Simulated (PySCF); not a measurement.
# C5H10OSi at 2 levels of theory: results, times and hardware

C5H10OSi (SMILES [SiH3]OCC12CC1C2) has 17 atoms, and is taken here as neutral and with spin multiplicity 1. An NMR calculation at the PBE0/pcSseg-1 level (176 basis functions) needed 38 s in PySCF, on 1 thread of an Arm Neoverse N1. Every run below took under a minute.

Neighbour distances include: Si–O 1.66 Å, C–O 1.41 Å, C–C 1.47 to 1.49 Å, Si–H 1.49 to 1.50 Å. NMR calculations, computed with PySCF 2.14.0 (with in-house routines). Settings: pcSseg-1 (176 functions); density fitting. Each one ran with 1 thread of an Arm Neoverse N1.
- CAM-B3LYP: 52 s; mean C shielding 151.7 ppm, mean H shielding 28.64 ppm, HOMO–LUMO gap 10.07 eV
- PBE0 (continuum solvent, water): 38 s; mean C shielding 154.1 ppm, mean H shielding 28.41 ppm, HOMO–LUMO gap 7.69 eV

No ratio is drawn from the two times, since the runs differ in settings.

Each time is the wall time of a single run on a host shared with other jobs, which makes it rough. Results belong to these settings; their convergence is not shown here.
